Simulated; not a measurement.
# How long does r²SCAN take for MoInCl4?

The system is a crystal of composition MoInCl4. A run at the r²SCAN level (6 atoms, 6×6×4 k mesh) finished in 31 s, on 1 thread of an AMD EPYC 9R45 (Zen 5). Every run below took under a minute.

Cell: 6 atoms, space group P4/mmm, edges of 4.871, 4.871 and 8.065 Å, angles of 90°, 31.90 Å³ per atom. Single points with forces, stress and populations, computed with an electronic-structure code. Settings: a 6×6×4 k mesh; spin-polarised. Each one ran with 1 thread of an AMD EPYC 9R45 (Zen 5).

| Method | Basis | Gap (eV) | Pressure (GPa) | Largest force (eV/Å) | Net moment (μB) | Wall time | Notes |
| --- | --- | --- | --- | --- | --- | --- | --- |
| PBE | PAW, 420 eV | none | 0.0 | 0.008 | 2.96 | 54 s | also bands on a path, DOS, Bader charges and fields on a grid |
| r²SCAN | PAW, 500 eV | 0.22 | −0.3 | 0.043 | 3.00 | 31 s |  |

No cost ratio is given, since the runs differ in settings.

The r²SCAN run was launched with `dft run input.yaml --threads 1 --pin off --max-ram 2560MiB --backend cpu --events-out ev --progress --plain --runs-dir out`.

Times are wall-clock times, each measured once on a host shared with other jobs, which makes it rough. The times of the program are those of a development build of December 2026. With spin, its times can include a search for a lower state. Gaps are read on the k mesh, which can miss the band edges. Some runs may not have reached the lowest state. The results hold for the settings shown, and need not be converged.
